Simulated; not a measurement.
# How long does HSE06 take for Mo31S64?

The system is a supercell of composition Mo31S64 with a charge of −4 per cell. A run at the HSE06 level (95 atoms, 1×1×1 shifted k mesh) needed 55 s, on one NVIDIA H100 GPU and 4 threads of an AMD EPYC 7R13 (Zen 3), building on an earlier run.

Cell: 95 atoms, edges of 12.489, 12.489 and 12.083 Å, angles of 90°, 90° and 120°, 17.18 Å³ per atom. Single points with forces, run with an electronic-structure code. Settings: no spin polarisation. Each one ran with one NVIDIA H100 GPU and 4 threads of an AMD EPYC 7R13 (Zen 3).
- PBE (plane waves to 420 eV with PAW (an earlier set); 2×2×2 shifted mesh; started from an earlier run; also populations and analysis of states): 15 s; gap 0.23 eV, largest force 0.083 eV/Å
- r²SCAN (plane waves to 500 eV with PAW (an earlier set); 1×1×1 shifted mesh): 3.4 s; gap 0.28 eV, largest force 0.223 eV/Å
- HSE06 (plane waves to 420 eV with PAW (an earlier set); 1×1×1 shifted mesh; started from an earlier run; also populations and analysis of states): 55 s; gap 0.52 eV, largest force 0.580 eV/Å

No ratio to PBE is drawn for r²SCAN or HSE06, since the runs differ in settings.

Times are wall-clock times, each measured once on a host shared with other jobs, which makes it rough. Other jobs may have used the GPU too. The program was a development build of December 2026, and later builds may differ in speed. Gaps lie between the cell's highest filled and lowest empty level on the k mesh. Results belong to these settings; their convergence is not shown here.
